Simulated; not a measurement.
The cost of calculations on CH8BNSi3

CH8BNSi3 (SMILES [BH2-]1[N+]#C[SiH2][SiH2][SiH2]1) has 14 atoms, and is taken here as neutral and with spin multiplicity 1. A run at the CCSD(T)/def2-SVP level (136 basis functions) finished in 9.9 s, on 2 threads of an Intel Xeon 6975P-C (Granite Rapids).

Neighbour distances include: Si–Si 2.38 to 2.39 Å, Si–C 1.89 Å, B–Si 2.09 Å, C–N 1.18 Å. Single points, computed with an electronic-structure code. Each one ran with 2 threads of an Intel Xeon 6975P-C (Granite Rapids).

Method   Basis                       Energy (hartree)  Correlation energy (hartree)  Wall time  Notes
MP2      def2-TZVPP (331 functions)  −989.32915        −0.84239                      11 s       18 frozen orbitals
CCSD(T)  def2-SVP (136 functions)    −988.83766        −0.79161                      9.9 s      18 frozen orbitals

No ratio is drawn from the two times, since the runs differ in settings.

The CCSD(T)/def2-SVP run was launched with:
    dft run input.yaml --threads 2 --pin off --max-ram 5220MiB --events-out events.jsonl --progress --plain --runs-dir runs

Times are wall-clock times, each measured once on a host shared with other jobs, which makes it rough. The program was a development build of December 2026, and later builds may differ in speed. Unless noted, its times include a search for a lower state from other starts. The results hold for the settings shown, and need not be converged.
